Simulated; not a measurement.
# C4H4F4O at 2 levels of theory: results, times and hardware

C4H4F4O (SMILES CC(=O)C(F)C(F)(F)F) has 13 atoms, and is taken here as neutral and with spin multiplicity 3, which need not be its ground state. A run at the PBE0/def2-SVPD level (227 basis functions) took 17 s, on 2 threads of an Arm Neoverse V2.

Neighbour distances: C–F 1.33 to 1.36 Å, C–O 1.20 Å, C–C 1.50 to 1.53 Å, C–H 1.10 Å. Single point, run with an electronic-structure code. Settings: def2-SVPD (227 functions); unrestricted. PBE0 took 17 s on 2 threads of an Arm Neoverse V2. Result: energy −628.22360 hartree.

Another geometry was used too. Neighbour distances: C–F 1.33 to 1.37 Å, C–O 1.20 Å, C–C 1.49 to 1.55 Å, C–H 1.09 to 1.10 Å. Single point, run with an electronic-structure code. Settings: def2-SVP (146 functions); unrestricted; no search from other starts. r²SCAN-D4 took 7.8 s on 2 threads of an Arm Neoverse V2. Result: energy −628.52596 hartree.

The PBE0/def2-SVPD run was launched with `dft run input.yaml --threads 2 --pin off --max-ram 5220MiB --events-out events.jsonl --progress --plain --runs-dir runs`.

Times are wall-clock times, each measured once on a shared host, where other jobs can slow it. The program was a development build of December 2026, and later builds may differ in speed. Unless noted, its times include a search for a lower state from other starts. Results belong to these settings; their convergence is not shown here.
